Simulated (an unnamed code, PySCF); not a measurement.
# Timings for C2H10BOPSi: CCSD(T) and more

C2H10BOPSi (SMILES CCOBP[SiH3]) has 16 atoms, and is taken here as neutral and with spin multiplicity 1. A run at the CCSD(T)/def2-SVP level (142 basis functions) took 22 s in the unnamed code, on 4 threads of an Arm Neoverse V1.

Neighbour distances include: Si–P 2.22 Å, B–P 1.90 Å, C–O 1.41 Å, B–O 1.32 Å. TDDFT calculations with polarisability, run with PySCF 2.14.0 (with in-house routines). Settings: density fitting. Each run used 1 thread of an Arm Neoverse V1.
- LDA (def2-SVP, 142 functions; 3 singlets): lowest singlet excitation 4.95 eV, HOMO–LUMO gap 4.56 eV
- PBE0 (def2-SVPD, 211 functions; 6 singlets and 2 triplets): lowest singlet excitation 5.37 eV, HOMO–LUMO gap 6.61 eV

Another geometry was used too. Neighbour distances include: Si–P 2.27 Å, B–P 1.92 Å, C–O 1.43 Å, B–O 1.35 Å. Single points, computed with the unnamed code. Hardware for each run: 4 threads of an Arm Neoverse V1.
- MP2 (def2-TZVPP, 348 functions; 14 frozen orbitals): 8.7 s; energy −811.88329 hartree, correlation energy −0.96784 hartree
- CCSD(T) (def2-SVP, 142 functions; 14 frozen orbitals): 22 s; energy −811.37515 hartree, correlation energy −0.88413 hartree

No cost ratio is given, since the runs differ in settings.

Another geometry was used too. Neighbour distances include: Si–P 2.22 Å, B–P 1.91 Å, C–O 1.41 Å, B–O 1.32 Å. Single point, run with the unnamed code. Settings: def2-SVP (142 functions); no search from other starts. r²SCAN-D4 took 1.9 s on 4 threads of an Arm Neoverse V1. Result: energy −812.69411 hartree.

The CCSD(T)/def2-SVP run was launched with `dft run input.yaml --threads 4 --pin off --max-ram 7830MiB --events-out events.jsonl --progress --plain --runs-dir runs`.

Times are wall-clock times, each measured once on a shared host, where other jobs can slow it. The times of the unnamed code are those of a development build of December 2026. Unless noted, its times include a search for a lower state from other starts. The results hold for the settings shown, and need not be converged.
